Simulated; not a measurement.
# What PBE0 and CCSD(T) cost for CH4BeOS

CH4BeOS (SMILES [OH][Be][CH2]S) has 8 atoms, and is taken here as neutral and with spin multiplicity 1. A run at the CCSD(T)/def2-TZVP level (142 basis functions) finished in 33 s, on 1 thread of an Arm Neoverse V1. Every run below took under a minute.

Neighbour distances include: C–S 1.84 Å, Be–O 1.41 Å, Be–C 1.68 Å, S–H 1.35 Å. Single points, computed with an electronic-structure code. Hardware for each run: 1 thread of an Arm Neoverse V1.
- PBE0 (def2-TZVPD, 181 functions; also forces): 6.9 s; energy −528.50335 hartree, HOMO–LUMO gap 6.04 eV, dipole 1.17 D
- CCSD(T) (def2-TZVP, 142 functions; 7 frozen orbitals): 33 s; energy −528.06332 hartree, correlation energy −0.71447 hartree

No ratio is drawn from the two times, since the runs differ in settings.

The CCSD(T)/def2-TZVP run was launched with `dft run input.yaml --threads 1 --pin off --max-ram 2610MiB --events-out events.jsonl --progress --plain --runs-dir runs`.

Each time is the wall time of a single run on a shared host, where other jobs can slow it. The times of the program are those of a development build of December 2026. Unless noted, its times include a search for a lower state from other starts. The results hold for the settings shown, and need not be converged.
